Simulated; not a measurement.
# GaH4SOF: results and run times by method

GaH4SOF (SMILES [OH2+][GaH-]([F])[SH]) has 8 atoms, and is taken here as neutral and with spin multiplicity 1. A run at the CCSD(T)/def2-SVP level (98 basis functions) took 14 s, on 2 threads of an Intel Xeon at 2.5 GHz (Skylake/Cascade Lake).

Neighbour distances include: Ga–S 2.25 Å, Ga–F 1.80 Å, Ga–O 2.16 Å, Ga–H 1.55 Å. Single points, computed with an electronic-structure code. Hardware for each run: 2 threads of an Intel Xeon at 2.5 GHz (Skylake/Cascade Lake).
- PBE0 (def2-TZVPD, 216 functions; also forces): 14 s; energy −2500.14575 hartree, HOMO–LUMO gap 6.70 eV, dipole 2.91 D
- MP2 (def2-TZVPP, 208 functions; 16 frozen orbitals): 9.6 s; energy −2498.53014 hartree, correlation energy −0.92135 hartree
- CCSD(T) (def2-SVP, 98 functions; 16 frozen orbitals): 14 s; energy −2497.77441 hartree, correlation energy −0.77516 hartree

No ratio to PBE0/def2-TZVPD is drawn for MP2/def2-TZVPP or CCSD(T)/def2-SVP, since the runs differ in settings.

Another geometry was used too. Neighbour distances include: Ga–S 2.23 Å, Ga–F 1.79 Å, Ga–O 2.20 Å, Ga–H 1.52 Å. Single point, computed with an electronic-structure code. Settings: def2-SVP (98 functions); no search from other starts. r²SCAN-D4 took 3.9 s on 2 threads of an Intel Xeon at 2.5 GHz (Skylake/Cascade Lake). Result: energy −2499.99148 hartree.

The CCSD(T)/def2-SVP run was launched with `dft run input.yaml --threads 2 --pin off --max-ram 4350MiB --events-out events.jsonl --progress --plain --runs-dir runs`.

Times are wall-clock times, each measured once on a shared host, where other jobs can slow it. The program was a development build of December 2026, and later builds may differ in speed. Unless noted, its times include a search for a lower state from other starts. The results hold for the settings shown, and need not be converged.
